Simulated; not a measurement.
# How long does CCSD(T) take for LiAlSi2H3?

LiAlSi2H3 has 7 atoms, and is taken here as neutral and with spin multiplicity 2. A run at the CCSD(T)/def2-SVP level (78 basis functions) took 14 s, on 1 thread of an Arm Neoverse V1. Every run below took under a minute.

Neighbour distances include: Si–Si 2.20 Å, Al–Si 2.64 to 2.79 Å, Li–Si 2.63 Å, Li–Al 2.43 Å. Single points, computed with an electronic-structure code. Settings: unrestricted. Each one ran with 1 thread of an Arm Neoverse V1.

| Method | Basis | Energy (hartree) | Correlation energy (hartree) | Dipole (D) | Wall time | Notes |
| --- | --- | --- | --- | --- | --- | --- |
| PBE0 | def2-TZVPD (173 functions) | −830.31983 | – | 4.69 | 46 s | also forces |
| MP2 | def2-TZVPP (187 functions) | −829.27254 | −0.34420 | – | 46 s | 15 frozen orbitals |
| CCSD(T) | def2-SVP (78 functions) | −828.95113 | −0.31521 | – | 14 s | 15 frozen orbitals |

No ratio to PBE0/def2-TZVPD is drawn for MP2/def2-TZVPP or CCSD(T)/def2-SVP, since the runs differ in settings.

The CCSD(T)/def2-SVP run was launched with `dft run input.yaml --threads 1 --pin off --max-ram 2610MiB --events-out events.jsonl --progress --plain --runs-dir runs`.

Each time is the wall time of a single run on a host shared with other jobs, which makes it rough. The program was a development build of December 2026, and later builds may differ in speed. Unless noted, its times include a search for a lower state from other starts. Results belong to these settings; their convergence is not shown here.
